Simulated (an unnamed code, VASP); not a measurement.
How long does r²SCAN take for Mg5Ag?

The system is a crystal of composition Mg5Ag. A relaxation of cell and atoms at the r²SCAN level (6 atoms, 6×6×6 k mesh) took 79 s in the unnamed code, on 1 thread of an Arm Neoverse V1.

Starting cell: 6 atoms, space group F-43m, edges of 5.337 Å, angles of 60°, 17.91 Å³ per atom. Relaxation of cell and atoms, run with the unnamed code. Settings: plane waves to 500 eV with PAW; a 6×6×6 k mesh; no spin polarisation. r²SCAN took 79 s on 1 thread of an Arm Neoverse V1. Result: relaxed volume 21.82 Å³/atom, no gap.

Another cell: 6 atoms, space group F-43m, edges of 5.680 Å, angles of 60°, 21.60 Å³ per atom. Single point with forces and stress, computed with VASP 6.6.1. Settings: plane waves to 600 eV with PAW (Ag, Mg); an 8×8×8 k mesh; no spin polarisation; PBEsol. Result: no gap, pressure 0.1 GPa, largest force 0.011 eV/Å.

The r²SCAN run was launched with:
    dft run input.yaml --threads 1 --pin off --max-ram 2560MiB --backend cpu --events-out ev --progress --plain --runs-dir out

Times are wall-clock times, each measured once on a host shared with other jobs, which makes it rough. The times of the unnamed code are those of a development build of December 2026. The results hold for the settings shown, and need not be converged.
